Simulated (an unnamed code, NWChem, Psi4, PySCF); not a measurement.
The cost of calculations on C4H4O

C4H4O has 9 atoms, and is taken here with a charge of +1 and with spin multiplicity 2. A run at the CCSD(T)/def2-SVP level (90 basis functions) finished in 1.8 min in the unnamed code, on 1 thread of an Arm Neoverse V2.

Neighbour distances: C–O 1.35 Å, C–C 1.35 to 1.43 Å, C–H 1.08 Å. Single points, computed with the unnamed code. Settings: def2-SVP (90 functions); unrestricted. Hardware for each run: 1 thread of an Arm Neoverse V2.

Method   Energy (hartree)  Correlation energy (hartree)  Wall time  Notes
PBE      −229.25054        –                             11 s
revPBE   −229.46790        –                             9.9 s
r²SCAN   −229.39610        –                             20 s
HF       −228.17202        –                             5.4 s
HSE06    −229.25198        –                             12 s
PBE0     −229.26379        –                             14 s
ωB97M-V  −229.43571        –                             96 s
B2PLYP   −229.28993        –                             14 s       5 frozen orbitals
MP2      −228.82519        −0.65317                      5.4 s      5 frozen orbitals
RPA@PBE  −229.17866        −1.04908                      17 s       5 frozen orbitals
CCSD(T)  −228.88944        −0.71742                      1.8 min    5 frozen orbitals

No ratio to PBE is drawn for the higher levels, because of different settings or searches for a lower state. MP2 gives 91 % of the correlation energy of CCSD(T).

The geometry is the same as above. Single points, run with Psi4 1.11. Settings: def2-SVP (90 functions); unrestricted.

Method      Energy (hartree)  Correlation energy (hartree)  Hardware                                               Notes
PBE         −229.25054        –                             1 thread, Intel Xeon Platinum 8488C (Sapphire Rapids)  also forces
r²SCAN      −229.39611        –                             1 thread, Intel Xeon Platinum 8488C (Sapphire Rapids)  also forces
HF          −228.17202        –                             1 thread, AMD EPYC 9R45 (Zen 5)                        also forces
HSE06       −229.28349        –                             1 thread, Intel Xeon Platinum 8259CL (Cascade Lake)
DSD-PBEP86  −229.04333        –                             1 thread, Intel Xeon Platinum 8488C (Sapphire Rapids)  5 frozen orbitals; density fitting for correlation
MP2         −228.82519        −0.65317                      1 thread, AMD EPYC 9R45 (Zen 5)                        5 frozen orbitals
MP3         −228.85342        −0.68140                      1 thread, Intel Xeon Platinum 8488C (Sapphire Rapids)  5 frozen orbitals
CCSD        −228.86272        −0.69070                      1 thread, AMD EPYC 9R45 (Zen 5)                        5 frozen orbitals

MP2 gives 95 % of the correlation energy of CCSD.

The geometry is the same as above. Single points, run with PySCF 2.14.0. Settings: def2-SVP (90 functions); unrestricted. Each run used 1 thread of an Arm Neoverse V1.

Method   Energy (hartree)  Correlation energy (hartree)  Notes
PBE      −229.25054        –
r²SCAN   −229.39610        –
PBE0     −229.26379        –
B2PLYP   −229.28993        –                             5 frozen orbitals
CCSD(T)  −228.88944        −0.71742                      5 frozen orbitals

The geometry is the same as above. Single points, run with NWChem 7.3.0. Settings: def2-SVP (90 functions); unrestricted.

Method  Energy (hartree)  Correlation energy (hartree)  Hardware                                               Notes
PBE     −229.25054        –                             1 thread, Intel Xeon Platinum 8488C (Sapphire Rapids)
M06-L   −229.49191        –                             1 thread, Intel Xeon Platinum 8488C (Sapphire Rapids)
HF      −228.17202        –                             1 thread, Intel Xeon Platinum 8175M (Skylake)
PBE0    −229.26379        –                             1 thread, Intel Xeon Platinum 8488C (Sapphire Rapids)
B2PLYP  −229.28993        –                             1 thread, Intel Xeon Platinum 8581C (Emerald Rapids)   5 frozen orbitals
MP2     −228.82519        −0.65317                      1 thread, Intel Xeon Platinum 8488C (Sapphire Rapids)  5 frozen orbitals

The CCSD(T) (unnamed code) run was launched with:
    dft run run.yaml --threads 1 --pin off --max-ram 3480MiB --events-out events.jsonl --progress --plain --runs-dir runs

Each time is the wall time of a single run on a shared host, where other jobs can slow it. The unnamed code was a development build of December 2026, and later builds may differ in speed. Unless noted, its times include a search for a lower state from other starts. The results hold for the settings shown, and need not be converged.
